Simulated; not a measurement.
Timings for C7H5O2Ru: PBE, MP2 and more

C7H5O2Ru has 15 atoms, and is taken here as neutral and with spin multiplicity 4, which need not be its ground state. A run at the MP2/def2-TZVP level (349 basis functions) took 34 s, on 4 threads of an Arm Neoverse V2, building on an earlier run. Every run below took under five minutes.

Neighbour distances: Ru–C 1.91 to 2.50 Å, C–O 1.17 Å, C–C 1.42 to 1.45 Å, C–H 1.10 Å. Single points, run with an electronic-structure code. Settings: unrestricted; no search from other starts. Each run used 4 threads of an Arm Neoverse V2.

Method     Basis                      Energy (hartree)  Correlation energy (hartree)  Wall time  Notes
PBE-D4     def2-TZVP (349 functions)  −514.83278        –                             13 s       core potential; started from an earlier run
r²SCAN-D4  def2-TZVP (349 functions)  −515.09930        –                             28 s       core potential; started from an earlier run
HF         STO-3G (77 functions)      −4810.11597       –                             2.6 s
HSE06-D4   def2-TZVP (349 functions)  −514.75708        –                             30 s       core potential; started from an earlier run
PBE0-D4    def2-TZVP (349 functions)  −514.77931        –                             37 s       core potential; started from an earlier run
ωB97M-V    def2-TZVP (349 functions)  −515.02832        –                             3.7 min    core potential; started from an earlier run
MP2        def2-TZVP (349 functions)  −514.01064        −2.05701                      34 s       9 frozen orbitals; core potential; started from an earlier run

No ratio to PBE-D4/def2-TZVP is drawn for the higher levels, because of a start from an earlier run. ⟨S²⟩ of the unrestricted determinant reaches 4.12, against 3.75 for a pure spin state.

The MP2/def2-TZVP run was launched with:
    dft run in.yaml --threads 4 --pin off --events-out ev --progress --plain --max-ram 6963MiB

Each time is the wall time of a single run on a host shared with other jobs, which makes it rough. The times of the program are those of a development build of December 2026. Results belong to these settings; their convergence is not shown here.
